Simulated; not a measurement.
# How long does r²SCAN take for HfTa3Si2?

The system is a crystal of composition HfTa3Si2. A relaxation of cell and atoms at the r²SCAN level (12 atoms, 8×6×6 k mesh) took 4.4 min, on 2 threads of an AMD EPYC 9R45 (Zen 5). Every run below took under ten minutes.

Starting cell: 12 atoms, space group Pma2, edges of 5.079, 6.266 and 6.266 Å, angles of 90°, 16.62 Å³ per atom. Relaxation of cell and atoms, run with an electronic-structure code. Settings: plane waves to 500 eV with PAW; an 8×6×6 k mesh; no spin polarisation. r²SCAN took 4.4 min on 2 threads of an AMD EPYC 9R45 (Zen 5). Result: relaxed volume 16.54 Å³/atom, no gap.

Starting cell: 12 atoms, space group Pma2, edges of 5.065, 6.231 and 6.231 Å, angles of 90°, 16.39 Å³ per atom. Relaxation of cell and atoms, computed with an electronic-structure code. Settings: plane waves to 420 eV with PAW; an 8×6×6 k mesh; no spin polarisation. PBEsol took 7.6 min on 2 threads of an Arm Neoverse V2. Result: relaxed volume 16.32 Å³/atom, no gap.

The r²SCAN run was launched with `dft run input.yaml --threads 2 --pin off --max-ram 5120MiB --backend cpu --events-out ev --progress --plain --runs-dir out`.

Each time is the wall time of a single run on a host shared with other jobs, which makes it rough. The times of the program are those of a development build of December 2026. Results belong to these settings; their convergence is not shown here.
